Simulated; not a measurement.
# What PBE and PBE0 cost for C36H20O9

C36H20O9 (SMILES c1coc(-c2ccc(-c3ccc(-c4ccc(-c5ccc(-c6ccc(-c7ccc(-c8ccc(-c9ccco9)o8)o7)o6)o5)o4)o3)o2)c1) has 65 atoms, and is taken here as neutral and with spin multiplicity 3, which need not be its ground state. A run at the PBE0-D4/def2-SVP level (730 basis functions) took 18 s, on one NVIDIA H100 GPU and 2 threads of an AMD EPYC 7R13 (Zen 3). Every run below took under a minute.

Neighbour distances: C–O 1.36 to 1.37 Å, C–C 1.38 to 1.44 Å, C–H 1.09 to 1.10 Å. Single points, computed with an electronic-structure code. Settings: def2-SVP (730 functions); unrestricted; no search from other starts; density fitting. Hardware for each run: one NVIDIA H100 GPU and 2 threads of an AMD EPYC 7R13 (Zen 3).

| Method | Energy (hartree) | Wall time | Notes |
| --- | --- | --- | --- |
| PBE-D4 | −2056.95488 | 8.5 s | started from an earlier run |
| PBE0-D4 | −2056.97710 | 18 s |  |

No cost ratio is given, since the runs differ in settings.

The PBE0-D4 run was launched with `dft run in.yaml --threads 2 --pin off --events-out ev --progress --plain --max-ram 22528MiB --backend cuda --devices 0, --max-vram 18GiB`.

Each time is the wall time of a single run on a shared host, where other jobs can slow it. Other jobs may have used the GPU too. The program was a development build of December 2026, and later builds may differ in speed. The results hold for the settings shown, and need not be converged.
